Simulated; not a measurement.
# The cost of calculations on CH4BMgO

CH4BMgO has 8 atoms, and is taken here with a charge of +1 and with spin multiplicity 1. A run at the CCSD(T)/def2-TZVPP level (181 basis functions) took 19 s, on 2 threads of an Intel Xeon 6975P-C (Granite Rapids). Every run below took under a minute.

Neighbour distances include: Mg–O 2.04 Å, Mg–C 2.57 Å, Mg–B 2.20 Å, C–O 1.33 Å. Single points, computed with an electronic-structure code. Settings: def2-TZVPP (181 functions). Each one ran with 2 threads of an Intel Xeon 6975P-C (Granite Rapids).

| Method | Energy (hartree) | Correlation energy (hartree) | HOMO–LUMO gap (eV) | Wall time | Notes |
| --- | --- | --- | --- | --- | --- |
| PBE-D4 | −340.06737 | – | – | 1.1 s |  |
| r²SCAN-D4 | −340.25675 | – | – | 1.9 s |  |
| B3LYP-D4 | −340.39441 | – | – | 1.6 s |  |
| PBE0-D4 | −340.08905 | – | 3.08 | 1.4 s |  |
| ωB97M-V | −340.28773 | – | – | 3.9 s |  |
| CCSD(T) | −339.81322 | −0.75060 | – | 19 s | 4 frozen orbitals |

With matching settings and hardware, r²SCAN-D4 took about 1.7 times as long as PBE-D4, ωB97M-V about 3.6 times and CCSD(T) about 17 times.

The CCSD(T) run was launched with `dft run in.yaml --threads 2 --pin off --events-out ev --progress --plain --max-ram 4352MiB`.

Each time is the wall time of a single run on a shared host, where other jobs can slow it. The program was a development build of December 2026, and later builds may differ in speed. Unless noted, its times include a search for a lower state from other starts. The results hold for the settings shown, and need not be converged.
